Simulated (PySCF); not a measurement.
# How long does PBE0 take for C5H8O2S?

C5H8O2S (SMILES C#CCCS(C)(=O)=O) has 16 atoms, and is taken here as neutral and with spin multiplicity 1. An NMR calculation at the PBE0/pcSseg-1 level (183 basis functions) took 27 s in PySCF, on 1 thread of an Arm Neoverse V2.

Neighbour distances: S–O 1.44 Å, C–S 1.82 Å, C–C 1.20 to 1.52 Å, C–H 1.05 to 1.09 Å. NMR calculations, computed with PySCF 2.14.0 (with in-house routines). Settings: density fitting.
- PBE0 (pcSseg-1, 183 functions): 27 s on 1 thread of an Arm Neoverse V2; mean C shielding 130.4 ppm, mean H shielding 29.10 ppm, HOMO–LUMO gap 8.74 eV
- WP04 (IGLO-II, 237 functions; continuum solvent, chloroform): 65 s on 1 thread of an Arm Neoverse V1; mean C shielding 124.7 ppm, mean H shielding 29.71 ppm, HOMO–LUMO gap 7.73 eV

No ratio is drawn from the two times, since the runs differ in hardware and settings.

Each time is the wall time of a single run on a host shared with other jobs, which makes it rough. The results hold for the settings shown, and need not be converged.
